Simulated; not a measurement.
# B6Sb6: results and run times by method

B6Sb6 has 12 atoms, and is taken here as neutral and with spin multiplicity 1. A run at the RPA@PBE/def2-SVP level (240 basis functions) took 22 s, on 4 threads of an Arm Neoverse V2, building on an earlier run. Every run below took under a minute.

Neighbour distances: Sb–Sb 2.88 to 3.07 Å, B–Sb 2.24 to 2.76 Å, B–B 1.58 to 1.92 Å. Single points, run with an electronic-structure code. Each run used 4 threads of an Arm Neoverse V2.
- PBE-D4 (def2-SVP, 240 functions; no search from other starts; core potential; started from an earlier run): 7.0 s; energy −1590.42532 hartree, HOMO–LUMO gap 1.75 eV
- r²SCAN-D4 (def2-SVP, 240 functions; no search from other starts; core potential; started from an earlier run): 15 s; energy −1591.08508 hartree, HOMO–LUMO gap 1.92 eV
- HF (STO-3G, 192 functions; no search from other starts): 14 s; energy −37654.47249 hartree, HOMO–LUMO gap 7.72 eV
- PBE0 (def2-SVPD, 312 functions; density fitting; core potential; also forces): 21 s; energy −1590.45371 hartree, dipole 0.97 D
- MP2 (def2-SVP, 240 functions; 30 frozen orbitals; no search from other starts; core potential; started from an earlier run): 14 s; energy −1584.78615 hartree, correlation energy −1.32482 hartree
- RPA@PBE (def2-SVP, 240 functions; 30 frozen orbitals; no search from other starts; core potential; started from an earlier run): 22 s; energy −1585.28248 hartree, correlation energy −1.93469 hartree

No ratio to PBE-D4/def2-SVP is drawn for the higher levels, because of different settings or a start from an earlier run.

The RPA@PBE/def2-SVP run was launched with `dft run in.yaml --threads 4 --pin off --events-out ev --progress --plain --max-ram 6963MiB`.

Each time is the wall time of a single run on a host shared with other jobs, which makes it rough. The times of the program are those of a development build of December 2026. Unless noted, its times include a search for a lower state from other starts. Results belong to these settings; their convergence is not shown here.
